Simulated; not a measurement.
# Timings for Co2N4H8: PBE, RPA@PBE and more

Co2N4H8 has 14 atoms, and is taken here as neutral and with spin multiplicity 7, which need not be its ground state. A run at the RPA@PBE/def2-TZVP level (262 basis functions) needed 24 s, on 4 threads of an Arm Neoverse V1, building on an earlier run. Every run below took under five minutes.

Neighbour distances: Co–Co 2.25 Å, Co–N 1.82 to 2.03 Å, N–H 1.03 Å. Single points, computed with an electronic-structure code. Settings: unrestricted; no search from other starts. Each run used 4 threads of an Arm Neoverse V1.

| Method | Basis | Energy (hartree) | Correlation energy (hartree) | Dipole (D) | Wall time | Notes |
| --- | --- | --- | --- | --- | --- | --- |
| PBE-D4 | def2-TZVP (262 functions) | −2988.85694 | – | – | 12 s | started from an earlier run |
| r²SCAN-D4 | def2-TZVP (262 functions) | −2989.42890 | – | – | 61 s | started from an earlier run |
| HF | STO-3G (64 functions) | −2952.51536 | – | – | 4.2 s |  |
| BHLYP-D4 | def2-TZVP (262 functions) | −2989.32608 | – | – | 2.2 min | started from an earlier run |
| HSE06-D4 | 6-31G (106 functions) | −2988.29047 | – | – | 10 s |  |
| PBE0-D4 | def2-TZVP (262 functions) | −2988.83539 | – | 1.62 | 2.0 min | started from an earlier run; also forces |
| B2PLYP | def2-TZVP (262 functions) | −2988.92181 | – | – | 92 s | 14 frozen orbitals; started from an earlier run |
| MP2 | def2-TZVP (262 functions) | −2987.27352 | −1.87365 | – | 51 s | 14 frozen orbitals; started from an earlier run |
| RPA@PBE | def2-TZVP (262 functions) | −2988.07404 | −3.14132 | – | 24 s | 14 frozen orbitals; started from an earlier run |

No ratio to PBE-D4/def2-TZVP is drawn for the higher levels, because of different settings or a start from an earlier run. ⟨S²⟩ of the unrestricted determinant reaches 13.43, against 12.00 for a pure spin state.

The RPA@PBE/def2-TZVP run was launched with `dft run in.yaml --threads 4 --pin off --events-out ev --progress --plain --max-ram 4787MiB`.

Each time is the wall time of a single run on a host shared with other jobs, which makes it rough. The times of the program are those of a development build of December 2026. Results belong to these settings; their convergence is not shown here.
